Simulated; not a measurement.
Cu4Al2: results and run times by method

Cu4Al2 has 6 atoms, and is taken here with a charge of −1 and with spin multiplicity 2. A run at the MP2/def2-TZVPD level (278 basis functions) needed 16 s, on 4 threads of an AMD EPYC 9R45 (Zen 5), building on an earlier run. Every run below took under a minute.

Neighbour distances: Cu–Cu 2.41 to 2.58 Å, Cu–Al 2.41 to 2.71 Å, Al–Al 2.78 Å. Single points, computed with an electronic-structure code. Settings: def2-TZVPD (278 functions); unrestricted; no search from other starts; started from an earlier run. Each one ran with 4 threads of an AMD EPYC 9R45 (Zen 5).

Method     Energy (hartree)  Correlation energy (hartree)  Wall time  Notes
PBE-D4     −7045.94536       –                             5.5 s      also forces
r²SCAN-D4  −7047.04595       –                             28 s
HF         −7039.57866       –                             15 s
PBE0-D4    −7045.92187       –                             12 s
PBE-QIDH   −7044.57231       –                             25 s       46 frozen orbitals
MP2        −7041.54440       −1.96574                      16 s       46 frozen orbitals

No ratio to PBE-D4 is drawn for the higher levels, since the runs differ in settings. ⟨S²⟩ of the unrestricted determinant reaches 1.72, against 0.75 for a pure spin state.

The MP2 run was launched with:
    dft run in.yaml --threads 4 --pin off --events-out ev --progress --plain --max-ram 4787MiB

Times are wall-clock times, each measured once on a shared host, where other jobs can slow it. The program was a development build of December 2026, and later builds may differ in speed. The results hold for the settings shown, and need not be converged.
